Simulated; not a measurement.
# How long does r²SCAN take for Mg2Si?

The system is a crystal of composition Mg2Si. A relaxation of cell and atoms at the r²SCAN level (6 atoms, 12×12×6 k mesh) needed 43 s, on 1 thread of a virtual AMD Turin (Zen 5).

Starting cell: 6 atoms, space group P6_3/mmc, edges of 4.581, 4.581 and 6.126 Å, angles of 90°, 90° and 120°, 18.55 Å³ per atom. Relaxation of cell and atoms, computed with an electronic-structure code. Settings: plane waves to 500 eV with PAW; a 12×12×6 k mesh; no spin polarisation. r²SCAN took 43 s on 1 thread of a virtual AMD Turin (Zen 5). Result: relaxed volume 18.56 Å³/atom, no gap.

Starting cell: 6 atoms, space group P6_3/mmc, edges of 4.587, 4.587 and 6.090 Å, angles of 90°, 90° and 120°, 18.49 Å³ per atom. Relaxation of cell and atoms, computed with an electronic-structure code. Settings: plane waves to 420 eV with PAW; a 12×12×6 k mesh; no spin polarisation. PBEsol took 28 s on 1 thread of an Intel Xeon 6975P-C (Granite Rapids). Result: relaxed volume 18.45 Å³/atom, no gap.

The r²SCAN run was launched with `dft run input.yaml --threads 1 --pin off --max-ram 2560MiB --backend cpu --events-out ev --progress --plain --runs-dir out`.

Each time is the wall time of a single run on a shared host, where other jobs can slow it. The times of the program are those of a development build of December 2026. The results hold for the settings shown, and need not be converged.
